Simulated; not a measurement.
# HfHF4: results and run times by method

HfHF4 has 6 atoms, and is taken here as neutral and with spin multiplicity 2. A geometry optimisation at the PBE0/def2-SVP level (93 basis functions) took 2.9 min, on 2 threads of an AMD EPYC 7R43 (Zen 3).

Neighbour distances at the start: Hf–F 1.91 Å, F–H 0.92 Å. No bond of normal length joins HfF3 and HF, which come within 3.18 Å. Geometry optimisation, run with an electronic-structure code. Settings: def2-SVP (93 functions); unrestricted; core potential. PBE0 took 2.9 min on 2 threads of an AMD EPYC 7R43 (Zen 3). Result: energy −447.51321 hartree, dipole 2.06 D.

Neighbour distances at the start: Hf–F 1.93 Å, F–H 0.93 Å. No bond of normal length joins HfF3 and HF, which come within 3.18 Å. Geometry optimisation, computed with an electronic-structure code. Settings: def2-SVP (93 functions); unrestricted; core potential. BLYP-D4 took 9.3 s on 4 threads of an Arm Neoverse V1. Result: energy −447.85587 hartree, dipole 3.19 D.

The PBE0 run was launched with `dft run input.yaml --threads 2 --pin off --max-ram 3072MiB --backend cpu --events-out ev --progress --plain --runs-dir out`.

Times are wall-clock times, each measured once on a host shared with other jobs, which makes it rough. The program was a development build of December 2026, and later builds may differ in speed. Unless noted, its times include a search for a lower state from other starts. The results hold for the settings shown, and need not be converged.
